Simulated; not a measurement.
# CH7AlOSi2: results and run times by method

CH7AlOSi2 (SMILES O=C[SiH2][SiH2][AlH2]) has 12 atoms, and is taken here as neutral and with spin multiplicity 1. A run at the CCSD(T)/def2-TZVPP level (286 basis functions) finished in 3.5 min, on 4 threads of an Arm Neoverse V1. Every run below took under five minutes.

Neighbour distances include: Si–Si 2.35 Å, Al–Si 2.45 Å, Si–C 1.93 Å, C–O 1.20 Å. Single points, computed with an electronic-structure code. Hardware for each run: 4 threads of an Arm Neoverse V1.

| Method | Basis | Energy (hartree) | Correlation energy (hartree) | HOMO–LUMO gap (eV) | Dipole (D) | Wall time | Notes |
| --- | --- | --- | --- | --- | --- | --- | --- |
| PBE-D4 | def2-TZVPP (286 functions) | −938.41428 | – | 2.40 | 2.21 | 3.4 s | also forces |
| r²SCAN-D4 | def2-TZVPP (286 functions) | −938.83600 | – | 2.82 | 2.37 | 7.0 s | also forces |
| PBE0-D4 | def2-TZVPP (286 functions) | −938.49526 | – | 4.47 | – | 4.4 s |  |
| ωB97M-V | def2-TZVPP (286 functions) | −938.86056 | – | 8.24 | 2.66 | 17 s | also forces |
| ωB97X-V | def2-TZVPP (286 functions) | −938.80908 | – | 8.64 | – | 11 s |  |
| B2PLYP | def2-TZVPP (286 functions) | −938.52863 | – | – | – | 8.0 s | 17 frozen orbitals |
| MP2 | def2-QZVPP (534 functions) | −937.41414 | −0.76379 | – | – | 34 s | 17 frozen orbitals |
| CCSD(T) | def2-TZVPP (286 functions) | −937.42642 | −0.80607 | – | – | 3.5 min | 17 frozen orbitals |

On like hardware and at like settings, r²SCAN-D4/def2-TZVPP took about 2.1 times as long as PBE-D4/def2-TZVPP, and ωB97M-V/def2-TZVPP about 5.1 times. No ratio to PBE-D4/def2-TZVPP is drawn for the other higher levels, since the runs differ in settings.

The CCSD(T)/def2-TZVPP run was launched with `dft run in.yaml --threads 4 --pin off --events-out ev --progress --plain --max-ram 10444MiB`.

Each time is the wall time of a single run on a host shared with other jobs, which makes it rough. The times of the program are those of a development build of December 2026. Unless noted, its times include a search for a lower state from other starts. The results hold for the settings shown, and need not be converged.
